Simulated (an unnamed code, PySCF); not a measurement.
# Timings for C5H7NO2: r²SCAN and more

C5H7NO2 (SMILES NC(=O)C1C=COC1) has 15 atoms, and is taken here as neutral and with spin multiplicity 1.

Neighbour distances include: C–O 1.21 to 1.43 Å, C–N 1.35 Å, C–C 1.33 to 1.54 Å, N–H 1.00 to 1.01 Å. Single points, run with the unnamed code. Hardware for each run: 4 threads of an Arm Neoverse V2.
- r²SCAN-D4 (def2-SVP, 147 functions; no search from other starts): 1.8 s; energy −399.41738 hartree
- HF (STO-3G, 47 functions): 0.20 s; energy −392.48201 hartree

No cost ratio is given, since the runs differ in settings.

Neighbour distances include: C–O 1.21 to 1.43 Å, C–N 1.35 Å, C–C 1.33 to 1.54 Å, N–H 1.00 to 1.01 Å. TDDFT calculation with polarisability, run with PySCF 2.14.0 (with in-house routines). Settings: def2-SVPD (222 functions); density fitting; PBE0 (6 singlets and 2 triplets). Result: lowest singlet excitation 5.34 eV, HOMO–LUMO gap 6.51 eV.

The r²SCAN-D4/def2-SVP run was launched with `dft run input.yaml --threads 4 --pin off --max-ram 7830MiB --events-out events.jsonl --progress --plain --runs-dir runs`.

Each time is the wall time of a single run on a shared host, where other jobs can slow it. The unnamed code was a development build of December 2026, and later builds may differ in speed. Unless noted, its times include a search for a lower state from other starts. The results hold for the settings shown, and need not be converged.
